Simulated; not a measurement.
# C2H7SSb: results and run times by method

C2H7SSb (SMILES C[CH2][SbH][SH]) has 11 atoms, and is taken here as neutral and with spin multiplicity 1. A run at the CCSD(T)/def2-TZVPP level (252 basis functions) took 3.8 min, on 4 threads of an Arm Neoverse V1.

Neighbour distances include: Sb–S 2.43 Å, C–Sb 2.17 Å, C–C 1.52 Å, Sb–H 1.71 Å. Single points, run with an electronic-structure code. Settings: core potential. Hardware for each run: 4 threads of an Arm Neoverse V1.

| Method | Basis | Energy (hartree) | Correlation energy (hartree) | HOMO–LUMO gap (eV) | Dipole (D) | Wall time | Notes |
| --- | --- | --- | --- | --- | --- | --- | --- |
| PBE-D4 | def2-TZVPP (252 functions) | −718.64526 | – | 4.07 | 1.79 | 2.7 s | also forces |
| r²SCAN-D4 | def2-TZVPP (252 functions) | −718.94697 | – | 4.52 | 1.86 | 5.5 s | also forces |
| B3LYP-D4 | def2-TZVPP (252 functions) | −719.05239 | – | 5.52 | 1.86 | 5.5 s | also forces |
| PBE0-D4 | def2-TZVPP (252 functions) | −718.70419 | – | 5.95 | – | 3.4 s |  |
| ωB97X-V | def2-TZVPP (252 functions) | −718.82672 | – | 10.05 | – | 8.5 s |  |
| B2PLYP | def2-TZVPP (252 functions) | −718.51175 | – | – | – | 6.5 s | 11 frozen orbitals |
| MP2 | def2-QZVPP (476 functions) | −717.84396 | −1.16866 | – | – | 24 s | 11 frozen orbitals |
| CCSD(T) | def2-TZVPP (252 functions) | −717.62151 | −0.96375 | – | – | 3.8 min | 11 frozen orbitals |

With matching settings and hardware, r²SCAN-D4/def2-TZVPP took about 2.0 times as long as PBE-D4/def2-TZVPP, and B3LYP-D4/def2-TZVPP about 2.0 times. No ratio to PBE-D4/def2-TZVPP is drawn for the other higher levels, since the runs differ in settings.

The CCSD(T)/def2-TZVPP run was launched with `dft run in.yaml --threads 4 --pin off --events-out ev --progress --plain --max-ram 10444MiB`.

Each time is the wall time of a single run on a host shared with other jobs, which makes it rough. The program was a development build of December 2026, and later builds may differ in speed. Unless noted, its times include a search for a lower state from other starts. Results belong to these settings; their convergence is not shown here.
